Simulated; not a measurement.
# What r²SCAN and CCSD(T) cost for C6H6OP2

C6H6OP2 (SMILES CC(=O)c1ccpcp1) has 15 atoms, and is taken here as neutral and with spin multiplicity 1. A run at the CCSD(T)/def2-SVP level (164 basis functions) took 1.7 min, on 2 threads of an Intel Xeon at 2.7 GHz.

Neighbour distances: C–P 1.74 to 1.77 Å, C–O 1.23 Å, C–C 1.40 to 1.52 Å, C–H 1.10 to 1.11 Å. Single points, run with an electronic-structure code. Each run used 2 threads of an Intel Xeon at 2.7 GHz.

| Method | Basis | Energy (hartree) | Correlation energy (hartree) | Wall time | Notes |
| --- | --- | --- | --- | --- | --- |
| MP2 | def2-TZVPP (385 functions) | −988.61589 | −1.47943 | 53 s | 17 frozen orbitals |
| CCSD(T) | def2-SVP (164 functions) | −987.87031 | −1.31340 | 1.7 min | 17 frozen orbitals |

No ratio is drawn from the two times, since the runs differ in settings.

Another geometry was used too. Neighbour distances: C–P 1.73 to 1.76 Å, C–O 1.22 Å, C–C 1.38 to 1.51 Å, C–H 1.08 to 1.09 Å. Single point, run with an electronic-structure code. Settings: def2-SVP (164 functions); no search from other starts. r²SCAN-D4 took 4.5 s on 2 threads of an Intel Xeon at 2.7 GHz. Result: energy −989.49324 hartree.

The CCSD(T)/def2-SVP run was launched with `dft run input.yaml --threads 2 --pin off --max-ram 5220MiB --events-out events.jsonl --progress --plain --runs-dir runs`.

Each time is the wall time of a single run on a host shared with other jobs, which makes it rough. The program was a development build of December 2026, and later builds may differ in speed. Unless noted, its times include a search for a lower state from other starts. The results hold for the settings shown, and need not be converged.
